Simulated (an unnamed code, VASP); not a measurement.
# How long does r²SCAN take for Rb3LuCl6?

The system is a crystal of composition Rb3LuCl6. A relaxation of cell and atoms at the r²SCAN+rVV10 level (10 atoms, 4×4×4 k mesh) took 6.4 min in the unnamed code, on 4 threads of an Intel Xeon at 2.5 GHz (Skylake/Cascade Lake).

Starting cell: 10 atoms, space group I4/mmm, edges of 8.138 Å, angles of 118.5°, 118.5° and 92.5°, 38.90 Å³ per atom. Relaxation of cell and atoms, run with the unnamed code. Further output: fields on a grid. Settings: plane waves to 500 eV with PAW; a 4×4×4 k mesh; no spin polarisation. r²SCAN+rVV10 took 6.4 min on 4 threads of an Intel Xeon at 2.5 GHz (Skylake/Cascade Lake). Result: relaxed volume 38.82 Å³/atom, gap 4.58 eV.

The cell is the same as at the start above. Single point with forces and stress, run with VASP 6.6.1. Settings: plane waves to 600 eV with PAW (Cl, Lu, Rb_sv); a 4×4×4 k mesh; no spin polarisation; PBEsol. Result: gap 4.14 eV, pressure 0.1 GPa, largest force 0.021 eV/Å.

The r²SCAN+rVV10 run was launched with `dft run input.yaml --threads 4 --pin off --max-ram 4608MiB --backend cpu --events-out ev --progress --plain --runs-dir out`.

Each time is the wall time of a single run on a shared host, where other jobs can slow it. The times of the unnamed code are those of a development build of December 2026. Gaps are read on the k mesh, which can miss the band edges. Results belong to these settings; their convergence is not shown here.
